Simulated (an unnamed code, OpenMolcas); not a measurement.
# CH2BrI: results and run times by method

CH2BrI has 5 atoms, and is taken here with a charge of −1 and with spin multiplicity 2. A run at the PBE0/def2-TZVPD level (171 basis functions) needed 5.7 s in the unnamed code, on 2 threads of an Intel Xeon Platinum 8259CL (Cascade Lake).

Neighbour distances: C–I 2.17 Å, C–Br 1.95 Å, C–H 1.08 Å. Single point, computed with the unnamed code. Settings: def2-TZVPD (171 functions); unrestricted; no search from other starts; core potential. PBE0 took 5.7 s on 2 threads of an Intel Xeon Platinum 8259CL (Cascade Lake). Result: energy −2910.85794 hartree.

Another geometry was used too. Neighbour distances: C–I 2.13 Å, C–Br 1.92 Å, C–H 1.08 Å. Single point, run with OpenMolcas 26.06. Settings: ANO-RCC-VTZP (169 functions); unrestricted; DKH2; RICD fitting. HF result: energy −9754.20999 hartree.

The highest filled level lies above zero in at least one run, where the extra charge is then held only by the finite basis.

The PBE0/def2-TZVPD run was launched with `dft run input.yaml --threads 2 --pin off --max-ram 4350MiB --events-out events.jsonl --progress --plain --runs-dir runs`.

Times are wall-clock times, each measured once on a shared host, where other jobs can slow it. The unnamed code was a development build of December 2026, and later builds may differ in speed. The results hold for the settings shown, and need not be converged.
